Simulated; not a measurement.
# Timings for C5H6N2O2: r²SCAN, CCSD(T) and more

C5H6N2O2 (SMILES COC1=NC(=CO)N=C1) has 15 atoms, and is taken here as neutral and with spin multiplicity 1. A run at the CCSD(T)/def2-SVP level (156 basis functions) took 4.8 min, on 2 threads of an AMD EPYC (Zen 3). Every run below took under five minutes.

Neighbour distances include: C–O 1.33 to 1.43 Å, C–N 1.32 to 1.40 Å, C–C 1.38 to 1.46 Å, O–H 1.00 Å. Single points, run with an electronic-structure code. Each run used 2 threads of an AMD EPYC (Zen 3).

| Method | Basis | Energy (hartree) | Correlation energy (hartree) | Wall time | Notes |
| --- | --- | --- | --- | --- | --- |
| MP2 | def2-TZVPP (363 functions) | −453.24859 | −1.66662 | 65 s | 9 frozen orbitals |
| CCSD(T) | def2-SVP (156 functions) | −452.50191 | −1.44226 | 4.8 min | 9 frozen orbitals |

No cost ratio is given, since the runs differ in settings.

Another geometry was used too. Neighbour distances include: C–O 1.32 to 1.42 Å, C–N 1.29 to 1.39 Å, C–C 1.35 to 1.46 Å, O–H 0.97 Å. Single point, run with an electronic-structure code. Settings: def2-SVP (156 functions); no search from other starts. r²SCAN-D4 took 7.2 s on 2 threads of an AMD EPYC (Zen 3). Result: energy −453.48256 hartree, HOMO–LUMO gap 2.98 eV.

The CCSD(T)/def2-SVP run was launched with `dft run input.yaml --threads 2 --pin off --max-ram 5220MiB --events-out events.jsonl --progress --plain --runs-dir runs`.

Each time is the wall time of a single run on a host shared with other jobs, which makes it rough. The program was a development build of December 2026, and later builds may differ in speed. Unless noted, its times include a search for a lower state from other starts. The results hold for the settings shown, and need not be converged.
